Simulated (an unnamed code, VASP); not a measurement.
# What r²SCAN cost for PtCdF6

The system is a crystal of composition PtCdF6. A run at the r²SCAN level (8 atoms, 4×4×4 k mesh) finished in 12 s in the unnamed code, on 1 thread of an Arm Neoverse V1.

Starting cell: 8 atoms, space group R-3, edges of 5.129, 5.129 and 5.713 Å, angles of 63.3°, 116.7° and 120°, 13.91 Å³ per atom. Relaxation of cell and atoms, computed with VASP 6.6.1. Settings: plane waves to 600 eV with PAW (Cd, F, Pt); a 4×4×4 k mesh; no spin polarisation; PBE. Result: relaxed volume 14.94 Å³/atom, gap 2.04 eV.

A busy host probably lengthened the run of PBE.

Another cell: 8 atoms, space group R-3, edges of 5.139, 5.139 and 5.724 Å, angles of 63.3°, 116.7° and 120°, 13.99 Å³ per atom. Single point with forces and stress, run with the unnamed code. Settings: plane waves to 500 eV with PAW; a 4×4×4 k mesh; no spin polarisation. r²SCAN took 12 s on 1 thread of an Arm Neoverse V1. Result: gap 2.88 eV, pressure 4.5 GPa, largest force 0.789 eV/Å.

The forces show that the atoms are well away from equilibrium.

The r²SCAN run was launched with `dft run input.yaml --threads 1 --pin off --max-ram 2560MiB --backend cpu --events-out ev --progress --plain --runs-dir out`.

Each time is the wall time of a single run on a host shared with other jobs, which makes it rough. The unnamed code was a development build of December 2026, and later builds may differ in speed. Gaps are read on the k mesh, which can miss the band edges. Results belong to these settings; their convergence is not shown here.
